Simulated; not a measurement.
# C3H2FMg at 2 levels of theory: results, times and hardware

C3H2FMg has 7 atoms, and is taken here with a charge of +1 and with spin multiplicity 1. A run at the r²SCAN-D4/def2-SVP level (84 basis functions) needed 2.3 s, on 1 thread of an Arm Neoverse V2. Every run below took under ten seconds.

Neighbour distances: Mg–C 2.16 Å, C–F 1.37 Å, C–C 1.21 to 1.41 Å, C–H 1.06 to 1.10 Å. Single points, computed with an electronic-structure code. Each one ran with 1 thread of an Arm Neoverse V2.
- r²SCAN-D4 (def2-SVP, 84 functions; no search from other starts): 2.3 s; energy −414.68506 hartree
- HF (STO-3G, 31 functions): 0.16 s; energy −408.25550 hartree

No ratio is drawn from the two times, since the runs differ in settings.

The r²SCAN-D4/def2-SVP run was launched with `dft run input.yaml --threads 1 --pin off --max-ram 2610MiB --events-out events.jsonl --progress --plain --runs-dir runs`.

Each time is the wall time of a single run on a host shared with other jobs, which makes it rough. The program was a development build of December 2026, and later builds may differ in speed. Unless noted, its times include a search for a lower state from other starts. The results hold for the settings shown, and need not be converged.
